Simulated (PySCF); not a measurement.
# C6H13OP: results and run times by method

C6H13OP (SMILES C=CP(C)(=O)C(C)C) has 21 atoms, and is taken here as neutral and with spin multiplicity 1. An NMR calculation at the PBE0/pcSseg-1 level (208 basis functions) finished in 37 s in PySCF, on 1 thread of an Arm Neoverse V2.

Neighbour distances: P–O 1.50 Å, C–P 1.81 to 1.84 Å, C–C 1.33 to 1.53 Å, C–H 1.09 to 1.11 Å. NMR calculations, computed with PySCF 2.14.0 (with in-house routines). Settings: pcSseg-1 (208 functions); density fitting. Hardware for each run: 1 thread of an Arm Neoverse V2.

| Method | Mean C shielding (ppm) | Mean H shielding (ppm) | HOMO–LUMO gap (eV) | Wall time | Notes |
| --- | --- | --- | --- | --- | --- |
| PBE | 118.6 | 28.79 | 4.32 | 50 s |  |
| PBE0 | 123.5 | 28.76 | 7.16 | 37 s | continuum solvent, dimethylsulfoxide |

No ratio is drawn from the two times, since the runs differ in settings.

Times are wall-clock times, each measured once on a host shared with other jobs, which makes it rough. The results hold for the settings shown, and need not be converged.
